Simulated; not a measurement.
# How long does r²SCAN take for SbN2H4OCl?

SbN2H4OCl (SMILES [NH3+][N-][Sb]([OH])[Cl]) has 9 atoms, and is taken here as neutral and with spin multiplicity 1. A run at the r²SCAN-D4/def2-SVP level (106 basis functions) took 2.6 s, on 2 threads of an Arm Neoverse V2. Every run below took under ten seconds.

Neighbour distances include: Sb–Cl 2.53 Å, Sb–O 2.04 Å, Sb–N 1.94 Å, N–N 1.44 Å. Single points, computed with an electronic-structure code. Each run used 2 threads of an Arm Neoverse V2.
- r²SCAN-D4 (def2-SVP, 106 functions; no search from other starts; core potential): 2.6 s; energy −887.23510 hartree, HOMO–LUMO gap 3.37 eV
- HF (STO-3G, 55 functions): 0.50 s; energy −6889.50922 hartree

No ratio is drawn from the two times, since the runs differ in settings.

The r²SCAN-D4/def2-SVP run was launched with `dft run input.yaml --threads 2 --pin off --max-ram 4350MiB --events-out events.jsonl --progress --plain --runs-dir runs`.

Each time is the wall time of a single run on a host shared with other jobs, which makes it rough. The program was a development build of December 2026, and later builds may differ in speed. Unless noted, its times include a search for a lower state from other starts. Results belong to these settings; their convergence is not shown here.
